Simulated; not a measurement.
# The cost of calculations on C8H16

C8H16 (SMILES C=C(C)C(CC)CC) has 24 atoms, and is taken here as neutral and with spin multiplicity 3, which need not be its ground state. A run at the B3LYP-D4/def2-TZVP level (344 basis functions) finished in 21 s, on 4 threads of an Intel Xeon at 2.7 GHz. Every run below took under a minute.

Neighbour distances: C–C 1.33 to 1.54 Å, C–H 1.08 to 1.10 Å. Single point with forces, run with an electronic-structure code. Settings: def2-TZVP (344 functions); unrestricted. B3LYP-D4 took 21 s on 4 threads of an Intel Xeon at 2.7 GHz. Result: energy −314.47091 hartree, dipole 0.48 D.

Another geometry was used too. Neighbour distances: C–C 1.34 to 1.57 Å, C–H 1.03 to 1.18 Å. The geometry need not be a minimum. Single point, computed with an electronic-structure code. Settings: 6-31G (104 functions); unrestricted. r²SCAN-D3(BJ) took 4.4 s on 4 threads of an AMD EPYC 7R13 (Zen 3). Result: energy −314.02111 hartree.

The B3LYP-D4/def2-TZVP run was launched with `dft run input.yaml --threads 4 --pin off --max-ram 11264MiB --backend cpu --events-out ev --progress --plain --runs-dir out`.

Each time is the wall time of a single run on a host shared with other jobs, which makes it rough. The program was a development build of December 2026, and later builds may differ in speed. Unless noted, its times include a search for a lower state from other starts. Results belong to these settings; their convergence is not shown here.
